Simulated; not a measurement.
# Li3H6: results and run times by method

Li3H6 has 9 atoms, and is taken here with a charge of −1 and with spin multiplicity 3, which need not be its ground state. A run at the CCSD(T)/def2-TZVPPD level (168 basis functions) took 3.1 min, on 4 threads of an Arm Neoverse V2, building on an earlier run. Every run below took under five minutes.

Neighbour distances: Li–H 1.68 to 1.71 Å, H–H 0.76 Å. No bond of normal length joins Li3H2, H2 and H2, which come within 2.27 Å. Single points, run with an electronic-structure code. Settings: unrestricted. Hardware for each run: 4 threads of an Arm Neoverse V2.

| Method | Basis | Energy (hartree) | Correlation energy (hartree) | Wall time | Notes |
| --- | --- | --- | --- | --- | --- |
| PBE-D4 | def2-TZVPD (105 functions) | −26.02233 | – | 0.95 s | no search from other starts; started from an earlier run |
| revPBE-D4 | def2-TZVPD (105 functions) | −26.13640 | – | 0.95 s | no search from other starts; started from an earlier run |
| B97M-V | def2-TZVPD (105 functions) | −26.18563 | – | 4.3 s | no search from other starts; started from an earlier run |
| r²SCAN-D4 | def2-TZVPD (105 functions) | −26.08157 | – | 1.6 s | no search from other starts; started from an earlier run |
| HF | STO-3G (21 functions) | −25.32567 | – | 0.05 s | no search from other starts |
| HSE06-D4 | def2-TZVPD (105 functions) | −26.03670 | – | 1.1 s | no search from other starts; started from an earlier run |
| PBE0-D4 | def2-TZVPD (105 functions) | −26.04254 | – | 1.4 s | started from an earlier run |
| ωB97X-V | def2-TZVPD (105 functions) | −26.08747 | – | 4.0 s | no search from other starts; started from an earlier run |
| MP2 | def2-TZVPD (105 functions) | −25.98738 | −0.20436 | 0.30 s | no frozen orbitals; no search from other starts; started from an earlier run |
| RPA@PBE | def2-TZVPD (105 functions) | −26.26050 | −0.49143 | 1.2 s | no frozen orbitals; no search from other starts; started from an earlier run |
| CCSD(T) | def2-TZVPPD (168 functions) | −26.05224 | −0.26746 | 3.1 min | no frozen orbitals; no search from other starts; started from an earlier run |

No ratio to PBE-D4/def2-TZVPD is drawn for the higher levels, because of different settings or a start from an earlier run. The highest filled level lies above zero in at least one run, where the extra charge is then held only by the finite basis.

The CCSD(T)/def2-TZVPPD run was launched with `dft run in.yaml --threads 4 --pin off --events-out ev --progress --plain --max-ram 3916MiB`.

Times are wall-clock times, each measured once on a shared host, where other jobs can slow it. The times of the program are those of a development build of December 2026. Unless noted, its times include a search for a lower state from other starts. Results belong to these settings; their convergence is not shown here.
